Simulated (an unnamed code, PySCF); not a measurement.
# C6H4: results and run times by method

C6H4 (SMILES C#CC#CC=C) has 10 atoms, and is taken here as neutral and with spin multiplicity 1. A run at the CCSD(T)/def2-SVP level (104 basis functions) took 20 s in the unnamed code, on 2 threads of an Intel Xeon at 2.5 GHz (Skylake/Cascade Lake).

Neighbour distances: C–C 1.22 to 1.42 Å, C–H 1.07 to 1.10 Å. Single points, run with the unnamed code. Each one ran with 2 threads of an Intel Xeon at 2.5 GHz (Skylake/Cascade Lake).
- PBE0 (def2-TZVPD, 257 functions; also forces): 18 s; energy −230.68363 hartree, HOMO–LUMO gap 5.15 eV, dipole 0.79 D
- MP2 (def2-TZVPP, 242 functions; 6 frozen orbitals): 16 s; energy −230.38688 hartree, correlation energy −0.91699 hartree
- CCSD(T) (def2-SVP, 104 functions; 6 frozen orbitals): 20 s; energy −230.04738 hartree, correlation energy −0.83245 hartree

No ratio to PBE0/def2-TZVPD is drawn for MP2/def2-TZVPP or CCSD(T)/def2-SVP, since the runs differ in settings.

Another geometry was used too. Neighbour distances: C–C 1.21 to 1.40 Å, C–H 1.05 to 1.08 Å. Single point, run with PySCF 2.14.0 (with in-house routines). Settings: def2-TZVP (210 functions); density fitting; r²SCAN. Result: energy −230.83389 hartree, HOMO–LUMO gap 3.72 eV, dipole 0.79 D.

The CCSD(T)/def2-SVP run was launched with `dft run input.yaml --threads 2 --pin off --max-ram 4350MiB --events-out events.jsonl --progress --plain --runs-dir runs`.

Times are wall-clock times, each measured once on a shared host, where other jobs can slow it. The times of the unnamed code are those of a development build of December 2026. Unless noted, its times include a search for a lower state from other starts. The results hold for the settings shown, and need not be converged.
